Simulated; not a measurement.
# The cost of calculations on BSbH4Te

BSbH4Te has 7 atoms, and is taken here with a charge of +1 and with spin multiplicity 2. A run at the PBE0-DH/def2-TZVPD level (188 basis functions) finished in 47 s, on 2 threads of an Arm Neoverse V2. Every run below took under five minutes.

Neighbour distances include: Sb–Te 2.75 Å, B–Sb 2.21 Å, Te–H 1.66 Å, Sb–H 1.71 Å. Single points with forces, run with an electronic-structure code. Settings: unrestricted. Each run used 2 threads of an Arm Neoverse V2.
- r²SCAN0 (x2c-TZVPPall, 207 functions; scalar-relativistic): 1.8 min; energy −13301.73046 hartree
- PBE0-DH (def2-TZVPD, 188 functions; 9 frozen orbitals; core potential): 47 s; energy −535.07527 hartree

No ratio is drawn from the two times, since the runs differ in settings.

The PBE0-DH/def2-TZVPD run was launched with `dft run in.yaml --threads 2 --pin off --events-out ev --progress --plain --max-ram 4352MiB`.

Times are wall-clock times, each measured once on a host shared with other jobs, which makes it rough. The program was a development build of December 2026, and later builds may differ in speed. Unless noted, its times include a search for a lower state from other starts. Results belong to these settings; their convergence is not shown here.
